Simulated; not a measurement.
# RuF6 at 7 levels of theory: results, times and hardware

RuF6 has 7 atoms, and is taken here as neutral and with spin multiplicity 3, which need not be its ground state. A run at the CCSD(T)/def2-SVP level (115 basis functions) took 4.5 min, on 4 threads of an Arm Neoverse V1, building on an earlier run. Every run below took under five minutes.

Neighbour distances: Ru–F 1.84 Å. Single points, computed with an electronic-structure code. Settings: unrestricted; no search from other starts; core potential; started from an earlier run. Each one ran with 4 threads of an Arm Neoverse V1.

| Method | Basis | Energy (hartree) | Correlation energy (hartree) | Wall time | Notes |
| --- | --- | --- | --- | --- | --- |
| PBE-D4 | def2-TZVP (226 functions) | −693.73593 | – | 11 s |  |
| r²SCAN-D4 | def2-TZVP (226 functions) | −694.04752 | – | 24 s |  |
| HF | def2-TZVP (226 functions) | −690.82332 | – | 20 s |  |
| PBE0-D4 | def2-TZVP (226 functions) | −693.59169 | – | 20 s |  |
| MP2 | def2-TZVP (226 functions) | −692.82505 | −2.00174 | 21 s | 6 frozen orbitals |
| RPA@PBE | def2-TZVP (226 functions) | −693.72000 | −3.14986 | 15 s | 6 frozen orbitals |
| CCSD(T) | def2-SVP (115 functions) | −691.64375 | −1.62079 | 4.5 min | 6 frozen orbitals |

No ratio to PBE-D4/def2-TZVP is drawn for the higher levels, because of different settings or a start from an earlier run. ⟨S²⟩ of the unrestricted determinant reaches 3.03, against 2.00 for a pure spin state. The T1 diagnostic reaches 0.086, so coupled cluster is less dependable here than usual.

The CCSD(T)/def2-SVP run was launched with `dft run in.yaml --threads 4 --pin off --events-out ev --progress --plain --max-ram 4787MiB`.

Times are wall-clock times, each measured once on a shared host, where other jobs can slow it. The program was a development build of December 2026, and later builds may differ in speed. The results hold for the settings shown, and need not be converged.
